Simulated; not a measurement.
# The cost of calculations on ZrIF3

ZrIF3 has 5 atoms, and is taken here with a charge of −1 and with spin multiplicity 2. A run at the HSE06/x2c-TZVPPall level (232 basis functions) needed 76 s, on 4 threads of an Arm Neoverse V1. Every run below took under five minutes.

Neighbour distances: Zr–I 2.71 Å, Zr–F 1.88 Å. Single point, run with an electronic-structure code. Settings: def2-SVPD (138 functions); unrestricted; core potential. B3LYP5 took 2.6 min on 4 threads of an Arm Neoverse V1. Result: energy −644.26738 hartree.

Another geometry was used too. Neighbour distances: Zr–I 2.68 Å, Zr–F 1.60 to 1.93 Å. The geometry need not be a minimum. Single point, computed with an electronic-structure code. Settings: x2c-TZVPPall (232 functions); restricted open-shell; scalar-relativistic. HSE06 took 76 s on 4 threads of an Arm Neoverse V1. Result: energy −11013.48124 hartree.

The HSE06/x2c-TZVPPall run was launched with `dft run in.yaml --threads 4 --pin off --events-out ev --progress --plain --max-ram 10444MiB`.

Times are wall-clock times, each measured once on a shared host, where other jobs can slow it. The times of the program are those of a development build of December 2026. Unless noted, its times include a search for a lower state from other starts. The results hold for the settings shown, and need not be converged.
